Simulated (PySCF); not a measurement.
What PBE and PBE0 cost for C2H8N2OSi2

C2H8N2OSi2 (SMILES CO[SiH2]N[SiH2]C#N) has 15 atoms, and is taken here as neutral and with spin multiplicity 1. An NMR calculation at the PBE0/pcSseg-1 level (173 basis functions) took 18 s in PySCF, on 1 thread of an Arm Neoverse V1. Every run below took under a minute.

Neighbour distances include: Si–O 1.62 Å, Si–N 1.72 Å, Si–C 1.87 Å, C–O 1.39 Å. NMR calculations, computed with PySCF 2.14.0 (with in-house routines). Settings: density fitting.

Method   Basis                         Mean C shielding (ppm)  Mean H shielding (ppm)  HOMO–LUMO gap (eV)  Wall time  Hardware                   Notes
PBE      pcSseg-1 (173 functions)      96.0                    27.43                   4.90                23 s       1 thread, Arm Neoverse V2
PBE0     pcSseg-1 (173 functions)      98.5                    27.67                   7.20                18 s       1 thread, Arm Neoverse V1
ωB97X-D  ANO-RCC-VDZP (146 functions)  105.5                   27.86                   10.86               54 s       1 thread, Arm Neoverse V2  also field gradients and fields on a grid

No ratio to PBE/pcSseg-1 is drawn for PBE0/pcSseg-1 or ωB97X-D/ANO-RCC-VDZP, since the runs differ in hardware or settings.

Times are wall-clock times, each measured once on a host shared with other jobs, which makes it rough. Results belong to these settings; their convergence is not shown here.
